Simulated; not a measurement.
# Timings for C4H3FN2Se: HF and r²SCAN

C4H3FN2Se (SMILES FC=Cc1cn[se]n1) has 11 atoms, and is taken here as neutral and with spin multiplicity 1. A run at the r²SCAN-D4/def2-SVP level (145 basis functions) finished in 2.1 s, on 4 threads of an Arm Neoverse V1. Every run below took under ten seconds.

Neighbour distances include: N–Se 1.75 to 1.77 Å, C–F 1.33 Å, C–N 1.30 to 1.32 Å, C–C 1.33 to 1.45 Å. Single points, run with an electronic-structure code. Each one ran with 4 threads of an Arm Neoverse V1.

| Method | Basis | Energy (hartree) | Wall time | Notes |
| --- | --- | --- | --- | --- |
| r²SCAN-D4 | def2-SVP (145 functions) | −2764.31458 | 2.1 s | no search from other starts |
| HF | STO-3G (56 functions) | −2730.35702 | 0.28 s |  |

No cost ratio is given, since the runs differ in settings.

The r²SCAN-D4/def2-SVP run was launched with `dft run input.yaml --threads 4 --pin off --max-ram 7830MiB --events-out events.jsonl --progress --plain --runs-dir runs`.

Each time is the wall time of a single run on a shared host, where other jobs can slow it. The program was a development build of December 2026, and later builds may differ in speed. Unless noted, its times include a search for a lower state from other starts. Results belong to these settings; their convergence is not shown here.
